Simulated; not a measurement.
# Timings for C7H18O4Ti: PBE, MP2 and more

C7H18O4Ti has 30 atoms, and is taken here as neutral and with spin multiplicity 1. A run at the MP2/def2-SVP level (275 basis functions) took 11 s, on 4 threads of an Arm Neoverse V2, building on an earlier run. Every run below took under a minute.

Neighbour distances: Ti–O 1.80 to 1.81 Å, C–O 1.40 to 1.43 Å, C–C 1.54 Å, C–H 1.11 to 1.12 Å. Single points, run with an electronic-structure code. Settings: no search from other starts. Each run used 4 threads of an Arm Neoverse V2.

| Method | Basis | Energy (hartree) | Correlation energy (hartree) | HOMO–LUMO gap (eV) | Wall time | Notes |
| --- | --- | --- | --- | --- | --- | --- |
| PBE-D4 | def2-TZVP (494 functions) | −1427.48892 | – | 4.45 | 12 s | started from an earlier run |
| r²SCAN-D4 | def2-TZVP (494 functions) | −1428.04664 | – | 4.84 | 23 s | started from an earlier run |
| HF | 6-31G (162 functions) | −1423.30456 | – | 14.19 | 2.6 s |  |
| B3LYP-D4 | 6-31G (162 functions) | −1428.01145 | – | 6.26 | 5.5 s |  |
| BHLYP-D4 | def2-TZVP (494 functions) | −1428.02070 | – | 9.49 | 31 s | started from an earlier run |
| PBE0-D4 | def2-TZVP (494 functions) | −1427.52341 | – | 6.90 | 29 s | started from an earlier run |
| MP2 | def2-SVP (275 functions) | −1425.11508 | −2.07611 | – | 11 s | 16 frozen orbitals; started from an earlier run |

On like hardware and at like settings, B3LYP-D4/6-31G took about 2.1 times as long as HF/6-31G. No ratio to HF/6-31G is drawn for BHLYP-D4/def2-TZVP, PBE0-D4/def2-TZVP or MP2/def2-SVP, since the runs differ in settings.

The MP2/def2-SVP run was launched with `dft run in.yaml --threads 4 --pin off --events-out ev --progress --plain --max-ram 6963MiB`.

Each time is the wall time of a single run on a shared host, where other jobs can slow it. The times of the program are those of a development build of December 2026. The results hold for the settings shown, and need not be converged.
